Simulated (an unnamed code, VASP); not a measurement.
# B18N17 at 2 levels of theory: results, times and hardware

The system is a supercell of composition B18N17 with a charge of +1 per cell. A run at the r²SCAN level (35 atoms, 3×3×3 k mesh) needed 11 min in VASP, with 4 MPI ranks on an AMD EPYC 9R14 (Zen 4).

Starting cell: 35 atoms, edges of 7.505, 7.505 and 7.369 Å, angles of 90°, 90° and 120°, 10.27 Å³ per atom. Relaxation of the atoms, computed with the unnamed code. Further output: populations and field gradients. Settings: plane waves to 420 eV with PAW; a 3×3×3 k mesh; spin-polarised; PBE. Result: gap 2.01 eV.

Another structure of this composition: 35 atoms, edges of 7.495, 7.495 and 6.636 Å, angles of 90°, 90° and 120°, 9.22 Å³ per atom. Single point with forces, stress, populations and field gradients, computed with VASP 6.6.1. Settings: plane waves to 520 eV with PAW (B, N); a 3×3×3 k mesh; spin-polarised. r²SCAN took 11 min with 4 MPI ranks on an AMD EPYC 9R14 (Zen 4). Result: largest force 0.288 eV/Å.

The time of r²SCAN includes a first step with PBE, which took 3.1 min.

Each step of the r²SCAN run was launched with `mpirun -np 4 vasp_std > vasp.out`.

Each time is the wall time of a single run on a host shared with other jobs, which makes it rough. Gaps lie between the cell's highest filled and lowest empty level on the k mesh. Some runs may not have reached the lowest state. The results hold for the settings shown, and need not be converged.
